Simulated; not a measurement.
# Cd16Se15: results and run times by method

The system is a supercell of composition Cd16Se15 with a charge of +2 per cell. A run at the HSE06 level (31 atoms, 1×1×1 shifted k mesh) took 23 s, on one NVIDIA H100 GPU and 2 threads of an AMD EPYC 7R13 (Zen 3).

Cell: 31 atoms, edges of 8.680, 8.680 and 14.156 Å, angles of 90°, 90° and 120°, 29.80 Å³ per atom. Single points with forces, computed with an electronic-structure code. Settings: no spin polarisation. Each run used one NVIDIA H100 GPU and 2 threads of an AMD EPYC 7R13 (Zen 3).
- LDA (plane waves to 420 eV with PAW (an earlier set); 1×1×1 shifted mesh): 3.5 s; gap 2.27 eV, largest force 0.265 eV/Å
- PBE (plane waves to 420 eV with PAW (an earlier set); 2×2×2 shifted mesh): 6.8 s; gap 1.59 eV, largest force 0.149 eV/Å
- r²SCAN (plane waves to 500 eV with PAW (an earlier set); 1×1×1 shifted mesh): 4.8 s; gap 2.72 eV, largest force 0.093 eV/Å
- HSE06 (plane waves to 420 eV with PAW (an earlier set); 1×1×1 shifted mesh): 23 s; largest force 0.144 eV/Å

No ratio to PBE is drawn for r²SCAN or HSE06, since the runs differ in settings. At one k point in this cell, the results of HSE06 may be off.

Times are wall-clock times, each measured once on a shared host, where other jobs can slow it. Other jobs may have used the GPU too. The times of the program are those of a development build of December 2026. Gaps lie between the cell's highest filled and lowest empty level on the k mesh. The 1×1×1 mesh is coarse, and a denser one would cost more. Results belong to these settings; their convergence is not shown here.
